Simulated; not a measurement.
# Timings for CH7N2Sc: HF and r²SCAN

CH7N2Sc has 11 atoms, and is taken here as neutral and with spin multiplicity 3, which need not be its ground state. A run at the r²SCAN-D4/def2-SVP level (108 basis functions) finished in 7.2 s, on 2 threads of an Arm Neoverse V1.

Neighbour distances include: Sc–N 2.00 to 2.14 Å, Sc–C 2.40 Å, Sc–H 1.77 Å, N–H 1.02 Å. Single points, computed with an electronic-structure code. Settings: unrestricted. Each one ran with 2 threads of an Arm Neoverse V1.

| Method | Basis | Energy (hartree) | Wall time | Notes |
| --- | --- | --- | --- | --- |
| r²SCAN-D4 | def2-SVP (108 functions) | −912.09022 | 7.2 s | no search from other starts |
| HF | STO-3G (40 functions) | −901.07821 | 0.61 s |  |

No ratio is drawn from the two times, since the runs differ in settings.

The r²SCAN-D4/def2-SVP run was launched with `dft run input.yaml --threads 2 --pin off --max-ram 5220MiB --events-out events.jsonl --progress --plain --runs-dir runs`.

Times are wall-clock times, each measured once on a host shared with other jobs, which makes it rough. The program was a development build of December 2026, and later builds may differ in speed. Unless noted, its times include a search for a lower state from other starts. Results belong to these settings; their convergence is not shown here.
